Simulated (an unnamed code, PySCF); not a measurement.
# Timings for C3H5N3: KT2, B3LYP and more

C3H5N3 (SMILES Cn1ccnn1) has 11 atoms, and is taken here as neutral and with spin multiplicity 1. An NMR calculation at the B3LYP/pcSseg-2 level (286 basis functions) needed 41 s in PySCF, on 1 thread of an Intel Xeon Platinum 8259CL (Cascade Lake).

Neighbour distances: N–N 1.29 to 1.33 Å, C–N 1.35 to 1.44 Å, C–C 1.38 Å, C–H 1.09 to 1.10 Å. NMR calculations, computed with PySCF 2.14.0 (with in-house routines). Settings: pcSseg-2 (286 functions); density fitting. Each one ran with 1 thread of an Intel Xeon Platinum 8259CL (Cascade Lake).

| Method | Mean C shielding (ppm) | Mean H shielding (ppm) | HOMO–LUMO gap (eV) | Wall time |
| --- | --- | --- | --- | --- |
| KT2 | 86.5 | 25.76 | 5.26 | 67 s |
| KT3 | 86.1 | 25.95 | 5.25 | 62 s |
| B3LYP | 75.9 | 25.94 | 6.94 | 41 s |
| PBE0 | 80.9 | 25.78 | 7.42 | 44 s |
| mPW1PW91 | 80.0 | 25.84 | 7.41 | 40 s |

With matching settings and hardware, PBE0 took about 0.66 times as long as KT2. A ratio under one can come from fewer iterations or a quieter host.

Another geometry was used too. Neighbour distances: N–N 1.28 to 1.33 Å, C–N 1.35 to 1.43 Å, C–C 1.38 Å, C–H 1.07 to 1.09 Å. Single point, run with the unnamed code. Settings: def2-SVP (109 functions); no search from other starts. r²SCAN-D4 result: energy −281.17171 hartree.

The r²SCAN-D4/def2-SVP run was launched with `dft run input.yaml --threads 2 --pin off --max-ram 4350MiB --events-out events.jsonl --progress --plain --runs-dir runs`.

Times are wall-clock times, each measured once on a host shared with other jobs, which makes it rough. Results belong to these settings; their convergence is not shown here.
